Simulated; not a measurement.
# Al3Cl: results and run times by method

The system is a crystal of composition Al3Cl. A run at the r²SCAN level (8 atoms, 12×12×12 k mesh) took 26 s, on 1 thread of an AMD EPYC 9R45 (Zen 5). Every run below took under a minute.

Starting cell: 4 atoms, space group I4/mmm, edges of 4.960 Å, angles of 133.1°, 133.1° and 68.5°, 15.96 Å³ per atom. Relaxation of cell and atoms, run with an electronic-structure code. Settings: plane waves to 420 eV with PAW; a 7×7×7 k mesh; no spin polarisation. PBE took 5.1 s on 1 thread of an AMD EPYC 9R45 (Zen 5). Result: relaxed volume 19.29 Å³/atom, no gap.

Another cell: 8 atoms, space group I4/mmm, edges of 11.520 Å, angles of 160.1°, 160.1° and 28.3°, 22.11 Å³ per atom. Single point with forces and stress, computed with an electronic-structure code. Settings: plane waves to 500 eV with PAW; a 12×12×12 k mesh; no spin polarisation. r²SCAN took 26 s on 1 thread of an AMD EPYC 9R45 (Zen 5). Result: no gap, pressure −1.7 GPa, largest force 0.205 eV/Å.

The r²SCAN run was launched with `dft run input.yaml --threads 1 --pin off --max-ram 2560MiB --backend cpu --events-out ev --progress --plain --runs-dir out`.

Each time is the wall time of a single run on a host shared with other jobs, which makes it rough. The program was a development build of December 2026, and later builds may differ in speed. Results belong to these settings; their convergence is not shown here.
